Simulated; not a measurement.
# SiI3: results and run times by method

SiI3 has 4 atoms, and is taken here with a charge of −1 and with spin multiplicity 3, which need not be its ground state. A run at the PBE0-D4/def2-TZVPD level (220 basis functions) took 35 s, on 2 threads of an Arm Neoverse V1.

Neighbour distances: Si–I 2.65 Å. Single points, computed with an electronic-structure code. Settings: def2-TZVPD (220 functions); unrestricted; no search from other starts; core potential. Each one ran with 2 threads of an Arm Neoverse V1.
- PBE-D4 (started from an earlier run): 10 s; energy −1182.56341 hartree
- r²SCAN-D4 (started from an earlier run): 24 s; energy −1183.05673 hartree
- PBE0-D4: 35 s; energy −1182.65662 hartree

No ratio to PBE-D4 is drawn for r²SCAN-D4 or PBE0-D4, because of different settings or a start from an earlier run. The highest filled level lies above zero in at least one run, where the extra charge is then held only by the finite basis.

The PBE0-D4 run was launched with `dft run in.yaml --threads 2 --pin off --events-out ev --progress --plain --max-ram 4352MiB`.

Each time is the wall time of a single run on a shared host, where other jobs can slow it. The times of the program are those of a development build of December 2026. Results belong to these settings; their convergence is not shown here.
